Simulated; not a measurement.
What PBE and CCSD(T) cost for CH5NSi

CH5NSi has 8 atoms, and is taken here as neutral and with spin multiplicity 1. A run at the CCSD(T)/def2-TZVPP level (174 basis functions) took 44 s, on 2 threads of an Arm Neoverse N1. Every run below took under a minute.

Neighbour distances include: Si–N 1.84 Å, Si–C 1.76 Å, C–N 1.54 Å, Si–H 1.48 to 1.50 Å. Single points, run with an electronic-structure code. Settings: def2-TZVPP (174 functions). Hardware for each run: 2 threads of an Arm Neoverse N1.

Method     Energy (hartree)  Correlation energy (hartree)  HOMO–LUMO gap (eV)  Wall time  Notes
PBE-D4     −385.03178        –                             –                   2.7 s
r²SCAN-D4  −385.21562        –                             –                   6.0 s
B3LYP-D4   −385.33090        –                             –                   3.8 s
PBE0-D4    −385.06515        –                             4.58                3.6 s
ωB97M-V    −385.22937        –                             –                   12 s
CCSD(T)    −384.65335        −0.56293                      –                   44 s       7 frozen orbitals

On like hardware and at like settings, r²SCAN-D4 took about 2.3 times as long as PBE-D4, ωB97M-V about 4.5 times and CCSD(T) about 17 times.

The CCSD(T) run was launched with:
    dft run in.yaml --threads 2 --pin off --events-out ev --progress --plain --max-ram 4352MiB

Times are wall-clock times, each measured once on a shared host, where other jobs can slow it. The program was a development build of December 2026, and later builds may differ in speed. Unless noted, its times include a search for a lower state from other starts. Results belong to these settings; their convergence is not shown here.
